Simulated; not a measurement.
# How long does CCSDT(Q) take for GaBHF?

GaBHF has 4 atoms, and is taken here as neutral and with spin multiplicity 5, which need not be its ground state. A run at the CCSDT(Q)/cc-pVDZ level (60 basis functions) took 83 s, on 1 thread of an Arm Neoverse V2. Every run below took under five minutes.

Neighbour distances: Ga–F 1.73 Å, Ga–B 1.91 Å, B–H 1.18 Å. Single points, run with an electronic-structure code. Each run used 1 thread of an Arm Neoverse V2.

| Method | Basis | Energy (hartree) | Correlation energy (hartree) | Dipole (D) | Wall time | Notes |
| --- | --- | --- | --- | --- | --- | --- |
| PBE | cc-pVDZ (60 functions) | −2049.39985 | – | – | 8.0 s | unrestricted |
| B97M-V | cc-pVDZ (60 functions) | −2049.42379 | – | – | 42 s | unrestricted |
| r²SCAN | cc-pVDZ (60 functions) | −2049.76128 | – | 1.73 | 17 s | unrestricted; also forces |
| HF | cc-pVDZ (60 functions) | −2047.66899 | – | – | 1.9 s | unrestricted |
| B3LYP | cc-pVDZ (60 functions) | −2049.86806 | – | – | 3.2 s | unrestricted |
| HSE06 | cc-pVDZ (60 functions) | −2049.43276 | – | – | 3.2 s | unrestricted |
| ωB97M-V | cc-pVDZ (60 functions) | −2049.66432 | – | 2.18 | 15 s | unrestricted; also forces |
| B2PLYP | cc-pVDZ (60 functions) | −2049.29364 | – | – | 3.6 s | 16 frozen orbitals; unrestricted |
| MP2 | cc-pVDZ (60 functions) | −2047.94820 | −0.27921 | – | 4.8 s | 16 frozen orbitals; unrestricted; also forces |
| RPA@PBE | cc-pVDZ (60 functions) | −2048.11238 | −0.50777 | – | 10 s | 16 frozen orbitals; unrestricted |
| SC-NEVPT2(8,6) | STO-3G (29 functions) | −2023.85411 | – | – | 5.5 s | frozen core; restricted open-shell; density fitting |
| CCSD(T) | cc-pVDZ (60 functions) | −2047.97848 | −0.30949 | – | 23 s | 16 frozen orbitals; unrestricted; also forces |
| BCCD(T) | cc-pVDZ (60 functions) | −2047.97869 | −0.30969 | – | 18 s | 16 frozen orbitals; unrestricted |
| CCSDT(Q) | cc-pVDZ (60 functions) | −2047.98081 | −0.31180 | – | 83 s | 16 frozen orbitals; unrestricted |

No ratio to PBE/cc-pVDZ is drawn for the higher levels, because of different settings or searches for a lower state. CCSDT(Q)/cc-pVDZ lies 2.33 millihartree below CCSD(T)/cc-pVDZ.

The CCSDT(Q)/cc-pVDZ run was launched with `dft run in.yaml --threads 1 --pin off --events-out ev --progress --plain --max-ram 2393MiB`.

Times are wall-clock times, each measured once on a shared host, where other jobs can slow it. The times of the program are those of a development build of December 2026. Unless noted, its times include a search for a lower state from other starts. The results hold for the settings shown, and need not be converged.
